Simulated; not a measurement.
# How long does CCSD(T) take for C4H6BNS?

C4H6BNS (SMILES Bc1csc(C)n1) has 13 atoms, and is taken here as neutral and with spin multiplicity 1. A run at the CCSD(T)/def2-SVP level (132 basis functions) needed 23 s, on 2 threads of an Intel Xeon Platinum 8488C (Sapphire Rapids).

Neighbour distances include: C–S 1.72 to 1.78 Å, C–N 1.29 to 1.39 Å, C–C 1.39 to 1.50 Å, B–C 1.54 Å. Single points, computed with an electronic-structure code. Hardware for each run: 2 threads of an Intel Xeon Platinum 8488C (Sapphire Rapids).

| Method | Basis | Energy (hartree) | Correlation energy (hartree) | Wall time | Notes |
| --- | --- | --- | --- | --- | --- |
| MP2 | def2-TZVPP (312 functions) | −632.81962 | −1.11618 | 11 s | 11 frozen orbitals |
| CCSD(T) | def2-SVP (132 functions) | −632.30012 | −0.99772 | 23 s | 11 frozen orbitals |

No ratio is drawn from the two times, since the runs differ in settings.

Another geometry was used too. Neighbour distances include: C–S 1.71 to 1.78 Å, C–N 1.27 to 1.37 Å, C–C 1.38 to 1.48 Å, B–C 1.53 Å. Single point, run with an electronic-structure code. Settings: def2-SVP (132 functions); no search from other starts. r²SCAN-D4 took 2.0 s on 2 threads of an Intel Xeon Platinum 8488C (Sapphire Rapids). Result: energy −633.34526 hartree, HOMO–LUMO gap 3.98 eV.

The CCSD(T)/def2-SVP run was launched with `dft run input.yaml --threads 2 --pin off --max-ram 5220MiB --events-out events.jsonl --progress --plain --runs-dir runs`.

Each time is the wall time of a single run on a shared host, where other jobs can slow it. The times of the program are those of a development build of December 2026. Unless noted, its times include a search for a lower state from other starts. The results hold for the settings shown, and need not be converged.
